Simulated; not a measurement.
# The cost of calculations on SrAl2Te4

The system is a crystal of composition SrAl2Te4. A relaxation of cell and atoms at the r²SCAN+rVV10 level (7 atoms, 6×6×6 k mesh) finished in 1.7 min, on 4 threads of an Arm Neoverse V2.

Starting cell: 7 atoms, space group I-42m, edges of 8.611 Å, angles of 139.7°, 139.7° and 58.3°, 37.82 Å³ per atom. Relaxation of cell and atoms, run with an electronic-structure code. Settings: plane waves to 500 eV with PAW; a 6×6×6 k mesh; no spin polarisation. r²SCAN+rVV10 took 1.7 min on 4 threads of an Arm Neoverse V2. Result: relaxed volume 38.28 Å³/atom, gap 1.40 eV.

Starting cell: 7 atoms, space group I-42m, edges of 7.733 Å, angles of 133.7°, 133.7° and 67.5°, 33.91 Å³ per atom. Relaxation of cell and atoms, computed with an electronic-structure code. Settings: plane waves to 420 eV with PAW; a 6×6×6 k mesh; no spin polarisation. PBEsol took 74 s on 4 threads of an Arm Neoverse V2. Result: relaxed volume 37.82 Å³/atom, gap 0.98 eV.

The r²SCAN+rVV10 run was launched with `dft run input.yaml --threads 4 --pin off --max-ram 4608MiB --backend cpu --events-out ev --progress --plain --runs-dir out`.

Each time is the wall time of a single run on a shared host, where other jobs can slow it. The program was a development build of December 2026, and later builds may differ in speed. Gaps are read on the k mesh, which can miss the band edges. Results belong to these settings; their convergence is not shown here.
